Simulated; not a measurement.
What PBE and CCSD(T) cost for CH3OSSi

CH3OSSi has 7 atoms, and is taken here with a charge of −1 and with spin multiplicity 1. A run at the CCSD(T)/def2-TZVPPD level (227 basis functions) needed 2.0 min, on 2 threads of an Arm Neoverse V2. Every run below took under five minutes.

Neighbour distances: Si–S 2.01 Å, Si–O 1.54 Å, Si–C 1.89 Å, C–H 1.09 Å. Single points, run with an electronic-structure code. Settings: def2-TZVPPD (227 functions). Each run used 2 threads of an Arm Neoverse V2.

Method     Energy (hartree)  Correlation energy (hartree)  HOMO–LUMO gap (eV)  Wall time  Notes
PBE-D4     −802.59486        –                             –                   3.0 s
r²SCAN-D4  −802.92792        –                             –                   7.0 s
B3LYP-D4   −803.09012        –                             –                   4.5 s
PBE0-D4    −802.65180        –                             5.13                4.6 s
ωB97M-V    −802.95802        –                             –                   15 s
CCSD(T)    −801.90662        −0.77573                      –                   2.0 min    12 frozen orbitals

With matching settings and hardware, r²SCAN-D4 took about 2.3 times as long as PBE-D4, ωB97M-V about 4.8 times and CCSD(T) about 41 times.

The CCSD(T) run was launched with:
    dft run in.yaml --threads 2 --pin off --events-out ev --progress --plain --max-ram 4352MiB

Each time is the wall time of a single run on a shared host, where other jobs can slow it. The times of the program are those of a development build of December 2026. Unless noted, its times include a search for a lower state from other starts. The results hold for the settings shown, and need not be converged.
